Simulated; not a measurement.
# How long does MP2 take for W5?

W5 has 5 atoms, and is taken here as neutral and with spin multiplicity 3, which need not be its ground state. A run at the MP2/def2-TZVP level (200 basis functions) needed 23 s, on 4 threads of an Arm Neoverse V2, building on an earlier run.

Neighbour distances: W–W 2.34 to 3.58 Å. Single points, computed with an electronic-structure code. Settings: def2-TZVP (200 functions); unrestricted; no search from other starts; core potential; started from an earlier run. Hardware for each run: 4 threads of an Arm Neoverse V2.
- PBE-D4: 24 s; energy −335.62298 hartree
- r²SCAN-D4: 76 s; energy −335.51651 hartree
- PBE0-D4: 38 s; energy −335.26540 hartree
- B2PLYP (no frozen orbitals): 41 s; energy −334.72846 hartree
- MP2 (no frozen orbitals): 23 s; energy −333.55628 hartree, correlation energy −1.93353 hartree

No ratio to PBE-D4 is drawn for the higher levels, because of a start from an earlier run. ⟨S²⟩ of the unrestricted determinant reaches 7.82, against 2.00 for a pure spin state.

The MP2 run was launched with `dft run in.yaml --threads 4 --pin off --events-out ev --progress --plain --max-ram 4787MiB`.

Times are wall-clock times, each measured once on a shared host, where other jobs can slow it. The program was a development build of December 2026, and later builds may differ in speed. Results belong to these settings; their convergence is not shown here.
